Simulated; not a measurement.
How long does RPA@PBE take for Se4S2?

Se4S2 has 6 atoms, and is taken here with a charge of −1 and with spin multiplicity 2. A run at the RPA@PBE/def2-SVPD level (218 basis functions) finished in 26 s, on 4 threads of an Arm Neoverse V2, building on an earlier run.

Neighbour distances: Se–Se 2.29 Å, Se–S 2.17 to 2.29 Å. Single points, run with an electronic-structure code. Settings: unrestricted; no search from other starts; started from an earlier run. Each one ran with 4 threads of an Arm Neoverse V2.

Method     Basis                      Energy (hartree)  Correlation energy (hartree)  Wall time  Notes
PBE-D4     def2-SVP (164 functions)   −10399.57427      –                             4.1 s      also forces
r²SCAN-D4  def2-SVP (164 functions)   −10401.25862      –                             13 s
PBE0-D4    def2-SVP (164 functions)   −10399.90737      –                             5.5 s
B2PLYP     def2-SVP (164 functions)   −10399.44500      –                             22 s       46 frozen orbitals
MP2        def2-SVPD (218 functions)  −10394.32194      −1.22342                      28 s       46 frozen orbitals
RPA@PBE    def2-SVPD (218 functions)  −10394.83901      −1.86420                      26 s       46 frozen orbitals

No ratio to PBE-D4/def2-SVP is drawn for the higher levels, since the runs differ in settings.

The RPA@PBE/def2-SVPD run was launched with:
    dft run in.yaml --threads 4 --pin off --events-out ev --progress --plain --max-ram 4787MiB

Times are wall-clock times, each measured once on a shared host, where other jobs can slow it. The times of the program are those of a development build of December 2026. The results hold for the settings shown, and need not be converged.
